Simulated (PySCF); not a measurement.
What B97-2 and PBE0 cost for C4H10BClO

C4H10BClO (SMILES COB(Cl)C(C)C) has 17 atoms, and is taken here as neutral and with spin multiplicity 1. An NMR calculation at the PBE0/6-31++G** level (190 basis functions) finished in 44 s in PySCF, on 1 thread of an Intel Xeon Platinum 8259CL (Cascade Lake). Every run below took under a minute.

Neighbour distances include: B–Cl 1.76 Å, C–O 1.41 Å, B–O 1.32 Å, C–C 1.54 Å. NMR calculations, run with PySCF 2.14.0 (with in-house routines). Settings: density fitting. Each run used 1 thread of an Intel Xeon Platinum 8259CL (Cascade Lake).

Method  Basis                      Mean C shielding (ppm)  Mean H shielding (ppm)  HOMO–LUMO gap (eV)  Wall time  Notes
B97-2   def2-SVPD (230 functions)  165.2                   29.99                   8.09                46 s       also field gradients
PBE0    6-31++G** (190 functions)  168.3                   29.84                   8.07                44 s       also fields on a grid

No cost ratio is given, since the runs differ in settings.

Each time is the wall time of a single run on a shared host, where other jobs can slow it. The results hold for the settings shown, and need not be converged.
